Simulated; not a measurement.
# What PBE and CCSD(T) cost for Na3

Na3 has 3 atoms, and is taken here with a charge of −1 and with spin multiplicity 5, which need not be its ground state. A run at the CCSD(T)/def2-TZVPPD level (105 basis functions) needed 9.5 s, on 4 threads of an Arm Neoverse V1, building on an earlier run. Every run below took under a minute.

No bond of normal length joins Na, Na and Na, which come within 4.59 Å. Single points, computed with an electronic-structure code. Settings: unrestricted; no search from other starts. Each one ran with 4 threads of an Arm Neoverse V1.

| Method | Basis | Energy (hartree) | Correlation energy (hartree) | Wall time | Notes |
| --- | --- | --- | --- | --- | --- |
| PBE | def2-TZVPD (105 functions) | −486.49451 | – | 7.0 s | started from an earlier run |
| revPBE | def2-TZVPD (105 functions) | −486.72254 | – | 7.5 s | started from an earlier run |
| r²SCAN | def2-TZVPD (105 functions) | −486.74769 | – | 7.0 s | started from an earlier run |
| HF | STO-3G (27 functions) | −478.27134 | – | 0.10 s |  |
| CAM-B3LYP | def2-TZVPD (105 functions) | −486.80144 | – | 4.0 s | started from an earlier run |
| r²SCAN0 | def2-TZVPD (105 functions) | −486.72689 | – | 7.5 s | started from an earlier run |
| ωB97X-V | def2-TZVPD (105 functions) | −486.71857 | – | 16 s | started from an earlier run |
| B2PLYP | def2-TZVPD (105 functions) | −486.62209 | – | 3.6 s | 3 frozen orbitals; started from an earlier run |
| MP2 | def2-TZVPD (105 functions) | −486.05155 | −0.49294 | 0.80 s | 3 frozen orbitals; started from an earlier run |
| RPA@PBE | def2-TZVPD (105 functions) | −486.32856 | −0.78642 | 15 s | 3 frozen orbitals; started from an earlier run |
| CCSD(T) | def2-TZVPPD (105 functions) | −486.07804 | −0.51943 | 9.5 s | 3 frozen orbitals; started from an earlier run |

No ratio to PBE/def2-TZVPD is drawn for the higher levels, because of different settings or a start from an earlier run. The highest filled level lies above zero in at least one run, where the extra charge is then held only by the finite basis.

The CCSD(T)/def2-TZVPPD run was launched with `dft run in.yaml --threads 4 --pin off --events-out ev --progress --plain --max-ram 3916MiB`.

Times are wall-clock times, each measured once on a host shared with other jobs, which makes it rough. The times of the program are those of a development build of December 2026. Results belong to these settings; their convergence is not shown here.
